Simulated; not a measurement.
# KBa2Cl3: results and run times by method

The system is a crystal of composition KBa2Cl3. A run at the r²SCAN level (6 atoms, 10×10×10 k mesh) finished in 77 s, on 1 thread of an Intel Xeon Platinum 8259CL (Cascade Lake). Every run below took under five minutes.

Starting cell: 6 atoms, space group I4/mmm, edges of 10.118 Å, angles of 154.2°, 154.2° and 36.9°, 32.75 Å³ per atom. Relaxation of cell and atoms, computed with an electronic-structure code. Settings: plane waves to 420 eV with PAW; a 5×5×5 k mesh; no spin polarisation. PBE took 26 s on 1 thread of an Intel Xeon Platinum 8259CL (Cascade Lake). Result: relaxed volume 32.79 Å³/atom, no gap.

Another cell: 6 atoms, space group I4/mmm, edges of 10.216 Å, angles of 154.6°, 154.6° and 36.3°, 32.73 Å³ per atom. Single point with forces and stress, computed with an electronic-structure code. Settings: plane waves to 500 eV with PAW; a 10×10×10 k mesh; no spin polarisation. r²SCAN took 77 s on 1 thread of an Intel Xeon Platinum 8259CL (Cascade Lake). Result: no gap, pressure −0.7 GPa, largest force 0.048 eV/Å.

The r²SCAN run was launched with `dft run input.yaml --threads 1 --pin off --max-ram 2560MiB --backend cpu --events-out ev --progress --plain --runs-dir out`.

Times are wall-clock times, each measured once on a host shared with other jobs, which makes it rough. The program was a development build of December 2026, and later builds may differ in speed. Results belong to these settings; their convergence is not shown here.
